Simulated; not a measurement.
Timings for CH8B2Sn: HF and r²SCAN

CH8B2Sn (SMILES [BH2][SnH2][BH]C) has 12 atoms, and is taken here as neutral and with spin multiplicity 1. A run at the r²SCAN-D4/def2-SVP level (108 basis functions) finished in 2.1 s, on 2 threads of an Arm Neoverse V1.

Neighbour distances include: B–Sn 2.19 to 2.21 Å, B–C 1.55 Å, Sn–H 1.67 Å, C–H 1.09 Å. Single points, run with an electronic-structure code. Each one ran with 2 threads of an Arm Neoverse V1.

Method     Basis                     Energy (hartree)  Wall time  Notes
r²SCAN-D4  def2-SVP (108 functions)  −306.76276        2.1 s      no search from other starts; core potential
HF         STO-3G (50 functions)     −6054.07749       0.42 s

No ratio is drawn from the two times, since the runs differ in settings.

The r²SCAN-D4/def2-SVP run was launched with:
    dft run input.yaml --threads 2 --pin off --max-ram 4350MiB --events-out events.jsonl --progress --plain --runs-dir runs

Times are wall-clock times, each measured once on a host shared with other jobs, which makes it rough. The program was a development build of December 2026, and later builds may differ in speed. Unless noted, its times include a search for a lower state from other starts. The results hold for the settings shown, and need not be converged.
